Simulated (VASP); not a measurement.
Ba2ZnP2: results and run times by method

The system is a crystal of composition Ba2ZnP2. A run at the r²SCAN level (5 atoms, 12×12×4 k mesh) finished in 21 min in VASP, with 1 MPI rank on an AMD EPYC (Zen 5).

Cell: 5 atoms, space group P3m1, edges of 4.373, 4.373 and 9.529 Å, angles of 90°, 90° and 120°, 31.57 Å³ per atom. Single points with forces and stress, run with VASP 6.6.1. Settings: a 12×12×4 k mesh; no spin polarisation. Hardware for each run: 1 MPI rank on an AMD EPYC (Zen 5).

Method  Basis                       Gap (eV)  Pressure (GPa)  Largest force (eV/Å)  Wall time
PBE     PAW (Ba_sv, P, Zn), 500 eV  none      0.5             0.099                 3.8 min
r²SCAN  PAW (Ba_sv, P, Zn), 550 eV  0.21      0.1             0.106                 21 min

No ratio is drawn from the two times, since the runs differ in settings. The time of r²SCAN includes a first step with PBE, which took 5.6 min.

Each step of the r²SCAN run was launched with:
    mpirun -np 1 vasp_std > vasp.out

Each time is the wall time of a single run on a shared host, where other jobs can slow it. Gaps are read on the k mesh, which can miss the band edges. Results belong to these settings; their convergence is not shown here.
